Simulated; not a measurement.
# B2NH4: results and run times by method

B2NH4 has 7 atoms, and is taken here with a charge of −1 and with spin multiplicity 1. A run at the CCSD(T)/def2-TZVPPD level (179 basis functions) took 19 s, on 2 threads of an Arm Neoverse V2.

Neighbour distances: B–N 1.40 Å, B–B 1.53 Å, N–H 1.01 Å, B–H 1.22 Å. Single points, computed with an electronic-structure code. Settings: def2-TZVPPD (179 functions). Each run used 2 threads of an Arm Neoverse V2.

| Method | Energy (hartree) | Correlation energy (hartree) | HOMO–LUMO gap (eV) | Wall time | Notes |
| --- | --- | --- | --- | --- | --- |
| PBE-D4 | −106.72622 | – | – | 1.6 s |  |
| r²SCAN-D4 | −106.80809 | – | – | 3.0 s |  |
| B3LYP-D4 | −106.90088 | – | – | 2.0 s |  |
| PBE0-D4 | −106.73878 | – | 1.96 | 1.6 s |  |
| ωB97M-V | −106.82059 | – | – | 6.0 s |  |
| CCSD(T) | −106.62533 | −0.49348 | – | 19 s | 3 frozen orbitals |

With matching settings and hardware, r²SCAN-D4 took about 1.8 times as long as PBE-D4, ωB97M-V about 3.7 times and CCSD(T) about 11 times. The highest filled level lies above zero in at least one run, where the extra charge is then held only by the finite basis.

The CCSD(T) run was launched with `dft run in.yaml --threads 2 --pin off --events-out ev --progress --plain --max-ram 4352MiB`.

Each time is the wall time of a single run on a host shared with other jobs, which makes it rough. The program was a development build of December 2026, and later builds may differ in speed. Unless noted, its times include a search for a lower state from other starts. The results hold for the settings shown, and need not be converged.
